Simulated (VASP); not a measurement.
# CoAu at 2 levels of theory: results, times and hardware

The system is a crystal of composition CoAu. A run at the r²SCAN level (4 atoms, 12×12×7 k mesh) finished in 14 min in VASP, with 1 MPI rank on an Intel Xeon.

Starting cell: 4 atoms, space group P6_3/mmc, edges of 4.038, 4.038 and 4.631 Å, angles of 90°, 90° and 120°, 16.35 Å³ per atom. Relaxation of cell and atoms, run with VASP 6.6.1. Further output: populations. Settings: plane waves to 600 eV with PAW (Au, Co); a 12×12×10 k mesh; spin-polarised. PBE took 14 min with 1 MPI rank on an AMD EPYC (Zen 5). Result: relaxed volume 16.32 Å³/atom, no gap, net moment 3.69 μB.

Another cell: 4 atoms, space group P6_3/mmc, edges of 3.262, 3.262 and 4.999 Å, angles of 90°, 90° and 120°, 11.51 Å³ per atom. Single point with forces and stress, computed with VASP 6.6.1. Settings: plane waves to 660 eV with PAW (Au, Co); a 12×12×7 k mesh; no spin polarisation. r²SCAN took 14 min with 1 MPI rank on an Intel Xeon. Result: no gap, pressure 104.7 GPa.

The time of r²SCAN includes a first step with PBE, which took 4.6 min.

Each step of the r²SCAN run was launched with `mpirun -np 1 vasp_std > vasp.out`.

Times are wall-clock times, each measured once on a shared host, where other jobs can slow it. Results belong to these settings; their convergence is not shown here.
